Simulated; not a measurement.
# CH3FMoO2S: results and run times by method

CH3FMoO2S has 9 atoms, and is taken here as neutral and with spin multiplicity 1. A run at the r²SCAN-D4/def2-SVP level (120 basis functions) took 3.6 s, on 2 threads of an Arm Neoverse V2. Every run below took under ten seconds.

Neighbour distances include: Mo–S 2.35 Å, Mo–F 1.82 Å, Mo–O 1.63 Å, Mo–C 1.96 Å. Single points, computed with an electronic-structure code. Each one ran with 2 threads of an Arm Neoverse V2.
- r²SCAN-D4 (def2-SVP, 120 functions; no search from other starts; core potential): 3.6 s; energy −756.09847 hartree, HOMO–LUMO gap 2.48 eV
- HF (STO-3G, 59 functions): 0.72 s; energy −4613.91020 hartree

No ratio is drawn from the two times, since the runs differ in settings.

The r²SCAN-D4/def2-SVP run was launched with `dft run input.yaml --threads 2 --pin off --max-ram 5220MiB --events-out events.jsonl --progress --plain --runs-dir runs`.

Each time is the wall time of a single run on a shared host, where other jobs can slow it. The times of the program are those of a development build of December 2026. Unless noted, its times include a search for a lower state from other starts. Results belong to these settings; their convergence is not shown here.
